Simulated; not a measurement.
# What PBE0 and B2GP-PLYP cost for CH7ClGeSi

CH7ClGeSi has 11 atoms, and is taken here with a charge of +1 and with spin multiplicity 2. A run at the B2GP-PLYP/pcseg-2 level (239 basis functions) took 28 s, on 4 threads of an Arm Neoverse V2. Every run below took under a minute.

Neighbour distances include: Ge–Si 2.38 Å, Si–Cl 2.09 Å, Si–C 1.87 Å, Ge–H 1.54 Å. Single point, run with an electronic-structure code. Settings: def2-TZVPD (243 functions); unrestricted. PBE0 took 23 s on 2 threads of an Intel Xeon Platinum 8259CL (Cascade Lake). Result: energy −2868.16588 hartree.

Another geometry was used too. Neighbour distances include: Ge–Si 2.38 Å, Si–Cl 2.07 Å, Si–C 1.86 Å, Ge–H 1.54 Å. Single point with forces, run with an electronic-structure code. Settings: pcseg-2 (239 functions); unrestricted. B2GP-PLYP (20 frozen orbitals) took 28 s on 4 threads of an Arm Neoverse V2. Result: energy −2867.85026 hartree.

The B2GP-PLYP/pcseg-2 run was launched with `dft run in.yaml --threads 4 --pin off --events-out ev --progress --plain --max-ram 10444MiB`.

Each time is the wall time of a single run on a shared host, where other jobs can slow it. The program was a development build of December 2026, and later builds may differ in speed. Unless noted, its times include a search for a lower state from other starts. Results belong to these settings; their convergence is not shown here.
